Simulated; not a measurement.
# Zn16GeSi15P32: results and run times by method

The system is a supercell of composition Zn16GeSi15P32. A run at the HSE06 level (64 atoms, 1×1×1 shifted k mesh) took 17 s, on one NVIDIA GB200 GPU and 8 threads of an Arm Neoverse V2.

Cell: 64 atoms, edges of 10.705, 10.705 and 10.445 Å, angles of 90°, 18.70 Å³ per atom. Single points with forces, populations and analysis of states, run with an electronic-structure code. Settings: a 1×1×1 shifted k mesh; no spin polarisation; symmetry off. Each run used one NVIDIA GB200 GPU and 8 threads of an Arm Neoverse V2.
- r²SCAN (plane waves to 500 eV with PAW): 3.8 s; gap 2.14 eV, largest force 0.153 eV/Å
- HSE06 (plane waves to 420 eV with PAW): 17 s; gap 2.63 eV, largest force 0.354 eV/Å

No ratio is drawn from the two times, since the runs differ in settings.

The HSE06 run was launched with `dft run in.yaml --threads 8 --pin off --max-ram 118750MiB --runs-dir r --events-out ev --progress --plain --backend cuda --devices 0, --max-vram 170GiB`.

Each time is the wall time of a single run on a shared host, where other jobs can slow it. Other jobs may have used the GPU too. The program was a development build of December 2026, and later builds may differ in speed. Gaps lie between the cell's highest filled and lowest empty level on the k mesh. Results belong to these settings; their convergence is not shown here.
